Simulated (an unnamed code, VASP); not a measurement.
# ScAlH6 at 2 levels of theory: results, times and hardware

The system is a crystal of composition ScAlH6. A relaxation of cell and atoms at the r²SCAN+rVV10 level (8 atoms, 8×8×6 k mesh) needed 11 s in the unnamed code, on 4 threads of an Arm Neoverse V1.

Starting cell: 8 atoms, space group P4/mmm, edges of 3.245, 3.245 and 4.671 Å, angles of 90°, 6.15 Å³ per atom. Relaxation of cell and atoms, computed with the unnamed code. Settings: plane waves to 500 eV with PAW; an 8×8×6 k mesh; no spin polarisation. r²SCAN+rVV10 took 11 s on 4 threads of an Arm Neoverse V1. Result: relaxed volume 6.10 Å³/atom, no gap.

The cell is the same as at the start above. Single point with forces and stress, computed with VASP 6.6.1. Settings: plane waves to 520 eV with PAW (Al, H, Sc_sv); a 6×6×4 k mesh; no spin polarisation; PBEsol. Result: no gap, pressure 0.0 GPa, largest force 0.010 eV/Å.

The r²SCAN+rVV10 run was launched with `dft run input.yaml --threads 4 --pin off --max-ram 4608MiB --backend cpu --events-out ev --progress --plain --runs-dir out`.

Each time is the wall time of a single run on a host shared with other jobs, which makes it rough. The times of the unnamed code are those of a development build of December 2026. Results belong to these settings; their convergence is not shown here.
